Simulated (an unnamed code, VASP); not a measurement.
# The cost of calculations on NaCN2H

The system is a crystal of composition NaCN2H. A run at the r²SCAN level (20 atoms, 8×3×5 k mesh) took 20 min in VASP, with 1 MPI rank on an Intel Xeon Platinum 8488C (Sapphire Rapids).

Starting cell: 20 atoms, space group Pbcm, edges of 3.531, 10.358 and 6.486 Å, angles of 90°, 11.86 Å³ per atom. Relaxation of the atoms, run with the unnamed code. Further output: populations and field gradients. Settings: plane waves to 420 eV with PAW; an 8×3×5 k mesh; no spin polarisation; PBE. Result: gap 4.13 eV.

Cell: 20 atoms, space group Pbcm, edges of 3.531, 10.358 and 6.486 Å, angles of 90°, 11.86 Å³ per atom. Single point with forces, stress and field gradients, run with VASP 6.6.1. Settings: plane waves to 580 eV with PAW (C, H, N, Na_pv); an 8×3×5 k mesh; no spin polarisation. r²SCAN took 20 min with 1 MPI rank on an Intel Xeon Platinum 8488C (Sapphire Rapids). Result: gap 4.58 eV, pressure −1.7 GPa, largest force 0.387 eV/Å.

The time of r²SCAN includes a first step with PBE, which took 5.4 min.

Each step of the r²SCAN run was launched with `mpirun -np 1 vasp_std > vasp.out`.

Times are wall-clock times, each measured once on a host shared with other jobs, which makes it rough. Gaps are read on the k mesh, which can miss the band edges. Results belong to these settings; their convergence is not shown here.
